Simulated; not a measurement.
# SiH3Cl at 10 levels of theory: results, times and hardware

SiH3Cl has 5 atoms, and is taken here with a charge of −1 and with spin multiplicity 2. A run at the CCSD(T)/def2-TZVPP level (126 basis functions) needed 13 s, on 1 thread of an Arm Neoverse V2. Every run below took under a minute.

Neighbour distances: Si–H 1.50 Å. No bond of normal length joins SiH3 and Cl, which come within 2.70 Å. Single points, computed with an electronic-structure code. Settings: def2-TZVPP (126 functions); unrestricted. Hardware for each run: 1 thread of an Arm Neoverse V2.

| Method | Energy (hartree) | Correlation energy (hartree) | Wall time | Notes |
| --- | --- | --- | --- | --- |
| PBE | −751.18173 | – | 2.2 s |  |
| SVWN5 | −748.85329 | – | 1.2 s |  |
| r²SCAN | −751.46989 | – | 5.1 s |  |
| HF | −750.19871 | – | 1.5 s |  |
| B3LYP | −751.57074 | – | 3.3 s |  |
| PBE0-D4 | −751.25289 | – | 3.3 s |  |
| ωB97M-V | −751.46547 | – | 11 s |  |
| B2PLYP | −751.26820 | – | 4.5 s | 10 frozen orbitals |
| MP2 | −750.52713 | −0.32841 | 1.6 s | 10 frozen orbitals |
| CCSD(T) | −750.58132 | −0.38260 | 13 s | 10 frozen orbitals |

No ratio to PBE is drawn for the higher levels, because of different settings or searches for a lower state. MP2 gives 86 % of the correlation energy of CCSD(T).

The CCSD(T) run was launched with `dft run run.yaml --threads 1 --pin off --max-ram 3480MiB --events-out events.jsonl --progress --plain --runs-dir runs`.

Each time is the wall time of a single run on a host shared with other jobs, which makes it rough. The program was a development build of December 2026, and later builds may differ in speed. Unless noted, its times include a search for a lower state from other starts. The results hold for the settings shown, and need not be converged.
